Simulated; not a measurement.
# SiPH5OF: results and run times by method

SiPH5OF (SMILES F[SiH2][OH+]P) has 9 atoms, and is taken here with a charge of +1 and with spin multiplicity 1. A run at the r²SCAN-D4/def2-SVP level (89 basis functions) needed 2.1 s, on 1 thread of an Intel Xeon Platinum 8259CL (Cascade Lake).

Neighbour distances include: Si–F 1.58 Å, P–O 1.83 Å, Si–O 1.81 Å, P–H 1.40 Å. Single points, computed with an electronic-structure code. Each one ran with 1 thread of an Intel Xeon Platinum 8259CL (Cascade Lake).

| Method | Basis | Energy (hartree) | HOMO–LUMO gap (eV) | Wall time | Notes |
| --- | --- | --- | --- | --- | --- |
| r²SCAN-D4 | def2-SVP (89 functions) | −808.22881 | 5.27 | 2.1 s | no search from other starts |
| HF | STO-3G (33 functions) | −797.18902 | – | 0.28 s |  |

No ratio is drawn from the two times, since the runs differ in settings.

The r²SCAN-D4/def2-SVP run was launched with `dft run input.yaml --threads 1 --pin off --max-ram 2610MiB --events-out events.jsonl --progress --plain --runs-dir runs`.

Times are wall-clock times, each measured once on a shared host, where other jobs can slow it. The program was a development build of December 2026, and later builds may differ in speed. Unless noted, its times include a search for a lower state from other starts. The results hold for the settings shown, and need not be converged.
